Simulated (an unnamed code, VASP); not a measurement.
# The cost of calculations on Al4BiSb3

The system is a crystal of composition Al4BiSb3. A run at the HSE06 level (8 atoms, 4×4×4 k mesh) finished in 2.0 min in the unnamed code, on one NVIDIA H100 GPU and 2 threads of an AMD EPYC 7R13 (Zen 3).

Cell: 8 atoms, space group I-42m, edges of 7.621 Å, angles of 131.8°, 131.8° and 70.5°, 30.12 Å³ per atom. Single points with forces, stress and bands on a path, run with the unnamed code. Settings: no spin polarisation.

| Method | Basis | k mesh | Gap (eV) | Pressure (GPa) | Largest force (eV/Å) | Wall time | Hardware | Notes |
| --- | --- | --- | --- | --- | --- | --- | --- | --- |
| PBE | PAW, 420 eV | 6×6×6 | 0.97 | 1.2 | 0.022 | 24 s | 2 threads, AMD EPYC 7R13 (Zen 3) |  |
| r²SCAN | PAW, 500 eV | 6×6×6 | 1.29 | 0.0 | 0.002 | 25 s | 2 threads, AMD EPYC 7R13 (Zen 3) |  |
| HSE06 | PAW, 420 eV | 4×4×4 | 1.55 | −0.3 | 0.012 | 2.0 min | 1 × NVIDIA H100 + 2 threads, AMD EPYC 7R13 (Zen 3) | also fields on a grid |
| PBE0 | PAW, 420 eV | 4×4×4 | 2.15 | −0.4 | 0.013 | 2.0 min | 1 × NVIDIA H100 + 2 threads, AMD EPYC 7R13 (Zen 3) |  |

No ratio to PBE is drawn for r²SCAN, HSE06 or PBE0, since the runs differ in hardware or settings.

The cell is the same as above. Single points with forces and stress, computed with VASP 6.6.1. Settings: plane waves to 520 eV with PAW (Al, Bi_d, Sb); no spin polarisation.

| Method | k mesh | Gap (eV) | Pressure (GPa) | Largest force (eV/Å) | Hardware | Notes |
| --- | --- | --- | --- | --- | --- | --- |
| PBE | 6×6×6 | 0.97 | 1.4 | 0.004 | 1 MPI rank, Intel Xeon |  |
| r²SCAN | 6×6×6 | 1.27 | 0.1 | 0.028 | 1 MPI rank, AMD EPYC (Zen 5) |  |
| PBE0 | 4×4×4 | 2.18 | −0.8 | 0.021 | 4 MPI ranks, Intel Xeon Platinum 8488C (Sapphire Rapids) | PRECFOCK = Fast |

The gap is 0.30 eV wider with r²SCAN than with PBE.

Starting cell: 8 atoms, space group I-42m, edges of 7.685 Å, angles of 131.8°, 131.8° and 70.5°, 30.88 Å³ per atom. Relaxation of cell and atoms, computed with the unnamed code. Further output: fields on a grid. Settings: plane waves to 500 eV with PAW; a 6×6×6 k mesh; no spin polarisation. r²SCAN took 94 s on 2 threads of an AMD EPYC 7R13 (Zen 3). Result: relaxed volume 30.12 Å³/atom, gap 1.29 eV.

The r²SCAN (unnamed code, relaxation) run was launched with `dft run input.yaml --threads 2 --pin off --max-ram 20275MiB --backend cpu --events-out ev --progress --plain --runs-dir out`.

Each time is the wall time of a single run on a shared host, where other jobs can slow it. Other jobs may have used the GPU too. The times of the unnamed code are those of a development build of December 2026. Gaps are read on the k mesh, which can miss the band edges. The results hold for the settings shown, and need not be converged.
